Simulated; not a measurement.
# The cost of calculations on C7H9N

C7H9N (SMILES Cc1ccccc1N) has 17 atoms, and is taken here as neutral and with spin multiplicity 3, which need not be its ground state. A run at the B3LYP-D4/def2-TZVP level (302 basis functions) took 34 s, on 4 threads of an Intel Xeon 6975P-C (Granite Rapids). Every run below took under a minute.

Neighbour distances: C–N 1.39 Å, C–C 1.39 to 1.50 Å, N–H 1.01 Å, C–H 1.08 to 1.10 Å. Single point with forces, computed with an electronic-structure code. Settings: def2-TZVP (302 functions); unrestricted. B3LYP-D4 took 34 s on 4 threads of an Intel Xeon 6975P-C (Granite Rapids). Result: energy −326.93175 hartree, dipole 2.65 D.

Another geometry was used too. Neighbour distances: C–N 1.39 Å, C–C 1.38 to 1.50 Å, N–H 1.01 Å, C–H 1.08 to 1.09 Å. Single point, computed with an electronic-structure code. Settings: def2-SVP (157 functions); unrestricted; no search from other starts. r²SCAN-D4 took 6.0 s on 4 threads of an Arm Neoverse V1. Result: energy −326.35241 hartree.

The B3LYP-D4/def2-TZVP run was launched with `dft run input.yaml --threads 4 --pin off --max-ram 11264MiB --backend cpu --events-out ev --progress --plain --runs-dir out`.

Times are wall-clock times, each measured once on a host shared with other jobs, which makes it rough. The program was a development build of December 2026, and later builds may differ in speed. Unless noted, its times include a search for a lower state from other starts. Results belong to these settings; their convergence is not shown here.
